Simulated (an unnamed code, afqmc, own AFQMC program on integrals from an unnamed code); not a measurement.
GeHO at 15 levels of theory: results, times and hardware

GeHO has 3 atoms, and is taken here as neutral and with spin multiplicity 4, which need not be its ground state. A run at the AFQMC/HF/cc-pVTZ level (87 basis functions) finished in afqmc, on one NVIDIA H100 GPU and 2 threads of an AMD EPYC 7R13 (Zen 3), building on an earlier run.

Neighbour distances: Ge–O 1.86 Å, Ge–H 1.56 Å. The geometry need not be a minimum. Single points, computed with the unnamed code.

Method          Basis                       Energy (hartree)  Correlation energy (hartree)  Wall time  Hardware                                            Notes
PBE             cc-pVDZ (46 functions)      −2152.23441       –                             2.6 s      1 thread, AMD EPYC 7R13 (Zen 3)                     unrestricted
r²SCAN          cc-pVDZ (46 functions)      −2152.58665       –                             7.0 s      1 thread, AMD EPYC 7R13 (Zen 3)                     unrestricted
HF              cc-pVDZ (46 functions)      −2150.67144       –                             1.4 s      1 thread, AMD EPYC 7R13 (Zen 3)                     unrestricted
B3LYP           cc-pVDZ (46 functions)      −2152.67509       –                             3.2 s      1 thread, AMD EPYC 7R13 (Zen 3)                     unrestricted
PBE0            cc-pVDZ (46 functions)      −2152.28891       –                             3.0 s      1 thread, AMD EPYC 7R13 (Zen 3)                     unrestricted
ωB97M-V         cc-pVDZ (46 functions)      −2152.48882       –                             13 s       1 thread, AMD EPYC 7R13 (Zen 3)                     unrestricted
B2PLYP          cc-pVDZ (46 functions)      −2152.14835       –                             6.0 s      1 thread, AMD EPYC 7R13 (Zen 3)                     15 frozen orbitals; unrestricted
MP2             cc-pVDZ (46 functions)      −2150.87083       −0.19939                      3.6 s      1 thread, Arm Neoverse V1                           15 frozen orbitals; unrestricted; also forces
RPA@PBE         cc-pVDZ (46 functions)      −2151.01013       −0.37512                      3.9 s      1 thread, AMD EPYC 7R13 (Zen 3)                     15 frozen orbitals; unrestricted
SC-NEVPT2(5,5)  cc-pVDZ (46 functions)      −2150.87089       –                             2.8 s      1 thread, AMD EPYC 7R13 (Zen 3)                     frozen core; restricted open-shell
CCSD(T)         cc-pVDZ (46 functions)      −2150.90274       −0.23131                      5.5 s      1 thread, AMD EPYC 7R13 (Zen 3)                     15 frozen orbitals; unrestricted
CCSD(T)         def2-QZVPP (176 functions)  −2151.09811       −0.31625                      31 s       1 × NVIDIA H100 + 1 thread, AMD EPYC 7R13 (Zen 3)   15 frozen orbitals; unrestricted
CCSDT           cc-pVDZ (46 functions)      −2150.90386       −0.23241                      19 s       1 thread, Arm Neoverse V1                           15 frozen orbitals; unrestricted
CCSDT(Q)        cc-pVDZ (46 functions)      −2150.90443       −0.23298                      17 s       1 thread, AMD EPYC 7R13 (Zen 3)                     15 frozen orbitals; unrestricted
CCSDTQ          cc-pVDZ (46 functions)      −2150.90438       −0.23294                      44 s       1 × NVIDIA H100 + 2 threads, AMD EPYC 7R13 (Zen 3)  15 frozen orbitals; unrestricted

No ratio to PBE/cc-pVDZ is drawn for the higher levels, because of different hardware or settings or searches for a lower state. CCSDTQ/cc-pVDZ lies 1.64 millihartree below CCSD(T)/cc-pVDZ.

The geometry is the same as above. Single points, run with afqmc (an in-house AFQMC program). Settings: unrestricted; 11 correlated electrons; integrals made beforehand.

Method    Basis                   Energy (hartree)  Hardware                                            Notes
AFQMC/HF  cc-pVDZ (46 functions)  −2150.90317       1 thread, Arm Neoverse V1                           phaseless, with the HF trial state; statistical error 2.04 millihartree
AFQMC/HF  cc-pVTZ (87 functions)  −2151.06671       1 × NVIDIA H100 + 2 threads, AMD EPYC 7R13 (Zen 3)  phaseless, with the HF trial state; statistical error 1.00 millihartree

The AFQMC/HF/cc-pVTZ run was launched with:
    afqmc ham --method phaseless --trial hf --walkers 1200 --populations 20 --least-time 40 --time-step 0.005 --steps-per-block 20 --equilibration-blocks 112 --max-blocks 4000 --target-error 0.001 --factor-cut 1e-05 --start spin_pure --seed 8881 --taylor-order 6

Times are wall-clock times, each measured once on a host shared with other jobs, which makes it rough. Other jobs may have used the GPU too. The times of the unnamed code are those of a development build of December 2026. Unless noted, its times include a search for a lower state from other starts. The results hold for the settings shown, and need not be converged.
